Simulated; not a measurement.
C2H9BGaN at 3 levels of theory: results, times and hardware

C2H9BGaN (SMILES B[CH2][Ga]([CH3])[NH2]) has 14 atoms, and is taken here as neutral and with spin multiplicity 1. A run at the CCSD(T)/def2-SVP level (133 basis functions) needed 25 s, on 2 threads of an Intel Xeon Platinum 8259CL (Cascade Lake). Every run below took under a minute.

Neighbour distances include: Ga–N 1.82 Å, Ga–C 1.98 to 2.03 Å, B–C 1.52 Å, N–H 1.01 Å. Single points, computed with an electronic-structure code. Each one ran with 2 threads of an Intel Xeon Platinum 8259CL (Cascade Lake).

Method   Basis                       Energy (hartree)  Correlation energy (hartree)  Wall time  Notes
MP2      def2-TZVPP (298 functions)  −2084.35052       −0.91048                      12 s       13 frozen orbitals
CCSD(T)  def2-SVP (133 functions)    −2083.84667       −0.83842                      25 s       13 frozen orbitals

No ratio is drawn from the two times, since the runs differ in settings.

Another geometry was used too. Neighbour distances include: Ga–N 1.83 Å, Ga–C 2.04 to 2.08 Å, B–C 1.53 Å, N–H 1.01 Å. Single point, computed with an electronic-structure code. Settings: def2-SVP (133 functions); no search from other starts. r²SCAN-D4 took 2.7 s on 2 threads of an Intel Xeon Platinum 8259CL (Cascade Lake). Result: energy −2085.61944 hartree, HOMO–LUMO gap 4.51 eV.

The CCSD(T)/def2-SVP run was launched with:
    dft run input.yaml --threads 2 --pin off --max-ram 5220MiB --events-out events.jsonl --progress --plain --runs-dir runs

Each time is the wall time of a single run on a shared host, where other jobs can slow it. The program was a development build of December 2026, and later builds may differ in speed. Unless noted, its times include a search for a lower state from other starts. Results belong to these settings; their convergence is not shown here.
